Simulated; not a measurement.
# C4H7FO2 at 2 levels of theory: results, times and hardware

C4H7FO2 (SMILES C=C(OC)OCF) has 14 atoms, and is taken here as neutral and with spin multiplicity 1. A run at the r²SCAN-D4/def2-SVP level (133 basis functions) finished in 1.7 s, on 4 threads of an Arm Neoverse V1. Every run below took under ten seconds.

Neighbour distances: C–F 1.37 Å, C–O 1.36 to 1.41 Å, C–C 1.33 Å, C–H 1.07 to 1.10 Å. Single points, computed with an electronic-structure code. Hardware for each run: 4 threads of an Arm Neoverse V1.

| Method | Basis | Energy (hartree) | Wall time | Notes |
| --- | --- | --- | --- | --- |
| r²SCAN-D4 | def2-SVP (133 functions) | −406.36398 | 1.7 s | no search from other starts |
| HF | STO-3G (42 functions) | −399.37242 | 0.16 s |  |

No ratio is drawn from the two times, since the runs differ in settings.

The r²SCAN-D4/def2-SVP run was launched with `dft run input.yaml --threads 4 --pin off --max-ram 7830MiB --events-out events.jsonl --progress --plain --runs-dir runs`.

Times are wall-clock times, each measured once on a host shared with other jobs, which makes it rough. The times of the program are those of a development build of December 2026. Unless noted, its times include a search for a lower state from other starts. The results hold for the settings shown, and need not be converged.
